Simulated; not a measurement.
# How long does RPA@r²SCAN take for Si2H2Cl3F?

Si2H2Cl3F has 8 atoms, and is taken here with a charge of +1 and with spin multiplicity 2. A run at the RPA@r²SCAN/aug-pcseg-2 level (342 basis functions) took 78 s, on 4 threads of an AMD EPYC 7B13 (Zen 3). Every run below took under five minutes.

Neighbour distances: Si–Cl 2.04 Å, Si–Si 2.34 Å, Si–F 1.60 Å, Si–H 1.48 Å. Single points, run with an electronic-structure code. Settings: unrestricted. Each run used 4 threads of an AMD EPYC 7B13 (Zen 3).
- PBE (pcseg-2, 228 functions): 12 s; energy −2059.66661 hartree
- RPA@r²SCAN (aug-pcseg-2, 342 functions; 26 frozen orbitals): 78 s; energy −2058.47532 hartree, correlation energy −1.61128 hartree

No cost ratio is given, since the runs differ in settings.

The RPA@r²SCAN/aug-pcseg-2 run was launched with `dft run in.yaml --threads 4 --pin off --events-out ev --progress --plain --max-ram 10444MiB`.

Each time is the wall time of a single run on a shared host, where other jobs can slow it. The times of the program are those of a development build of December 2026. Unless noted, its times include a search for a lower state from other starts. Results belong to these settings; their convergence is not shown here.
